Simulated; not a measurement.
# What PBE and r²SCAN cost for YbSe2

The system is a crystal of composition YbSe2. A run at the r²SCAN level (3 atoms, 10×10×10 k mesh) needed 50 s, on 2 threads of an Arm Neoverse V1. Every run below took under a minute.

Cell: 3 atoms, space group Fm-3m, edges of 4.820 Å, angles of 60°, 26.40 Å³ per atom. Single points with forces and stress, computed with an electronic-structure code. Settings: a 10×10×10 k mesh. Each run used 2 threads of an Arm Neoverse V1.

| Method | Basis | Gap (eV) | Pressure (GPa) | Net moment (μB) | Wall time | Notes |
| --- | --- | --- | --- | --- | --- | --- |
| PBE | PAW, 420 eV | none | 0.0 | – | 5.3 s | no spin polarisation |
| r²SCAN | PAW, 500 eV | none | −1.0 | 0.18 | 50 s | spin-polarised; also populations and fields on a grid |

No ratio is drawn from the two times, since the runs differ in settings.

The r²SCAN run was launched with `dft run input.yaml --threads 2 --pin off --max-ram 2662MiB --backend cpu --events-out ev --progress --plain --runs-dir out`.

Each time is the wall time of a single run on a shared host, where other jobs can slow it. The times of the program are those of a development build of December 2026. With spin, its times can include a search for a lower state. Results belong to these settings; their convergence is not shown here.
